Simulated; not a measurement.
What PBE and r²SCAN cost for Hg3Sb

The system is a crystal of composition Hg3Sb. A run at the r²SCAN level (4 atoms, 12×12×12 k mesh) finished in 2.0 min, on 1 thread of an Arm Neoverse V1.

Cell: 4 atoms, space group I4/mmm, edges of 6.248 Å, angles of 138.7°, 138.7° and 59.8°, 26.24 Å³ per atom. Single points with forces and stress, computed with an electronic-structure code. Settings: a 12×12×12 k mesh; no spin polarisation.

Method  Basis        Gap (eV)  Pressure (GPa)  Wall time  Hardware                                               Notes
PBE     PAW, 420 eV  none      −0.2            2.8 min    1 thread, Intel Xeon Platinum 8488C (Sapphire Rapids)  also analysis of states
r²SCAN  PAW, 500 eV  none      −1.4            2.0 min    1 thread, Arm Neoverse V1                              also Bader charges and fields on a grid

No cost ratio is given, since the runs differ in hardware and settings.

The r²SCAN run was launched with:
    dft run input.yaml --threads 1 --pin off --max-ram 2560MiB --backend cpu --events-out ev --progress --plain --runs-dir out

Each time is the wall time of a single run on a shared host, where other jobs can slow it. The program was a development build of December 2026, and later builds may differ in speed. The results hold for the settings shown, and need not be converged.
